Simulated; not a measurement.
# How long does PBE0 take for C6H11CuN2?

C6H11CuN2 has 20 atoms, and is taken here with a charge of +1 and with spin multiplicity 2. A run at the PBE0-D4/def2-TZVP level (359 basis functions) needed 27 s, on 4 threads of an Arm Neoverse V1.

Neighbour distances include: Cu–N 1.98 Å, Cu–C 1.93 to 2.39 Å, C–N 1.33 to 1.43 Å, C–C 1.26 to 1.50 Å. Single points, computed with an electronic-structure code. Settings: def2-TZVP (359 functions); unrestricted; no search from other starts. Each one ran with 4 threads of an Arm Neoverse V1.

| Method | Energy (hartree) | Wall time | Notes |
| --- | --- | --- | --- |
| PBE-D4 | −1984.45875 | 13 s | started from an earlier run |
| PBE0-D4 | −1984.47012 | 27 s |  |

No cost ratio is given, since the runs differ in settings.

The PBE0-D4 run was launched with `dft run in.yaml --threads 4 --pin off --events-out ev --progress --plain --max-ram 4787MiB`.

Times are wall-clock times, each measured once on a host shared with other jobs, which makes it rough. The times of the program are those of a development build of December 2026. The results hold for the settings shown, and need not be converged.
